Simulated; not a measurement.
# How long does B3LYP take for C4H7F3?

C4H7F3 has 14 atoms, and is taken here with a charge of −1 and with spin multiplicity 2. A run at the B3LYP/def2-mTZVP level (154 basis functions) took 8.5 s, on 4 threads of an Arm Neoverse V2. Every run below took under a minute.

Neighbour distances: C–F 1.38 to 1.39 Å, C–C 1.51 to 1.52 Å, C–H 1.09 Å. Single points with forces, run with an electronic-structure code. Each run used 4 threads of an Arm Neoverse V2.

| Method | Basis | Energy (hartree) | Wall time | Notes |
| --- | --- | --- | --- | --- |
| HF | def2-TZVP (259 functions) | −453.92709 | 14 s | restricted open-shell |
| B3LYP | def2-mTZVP (154 functions) | −456.25494 | 8.5 s | unrestricted |

No ratio is drawn from the two times, since the runs differ in settings.

The B3LYP/def2-mTZVP run was launched with `dft run in.yaml --threads 4 --pin off --events-out ev --progress --plain --max-ram 11315MiB`.

Times are wall-clock times, each measured once on a shared host, where other jobs can slow it. The program was a development build of December 2026, and later builds may differ in speed. Unless noted, its times include a search for a lower state from other starts. Results belong to these settings; their convergence is not shown here.
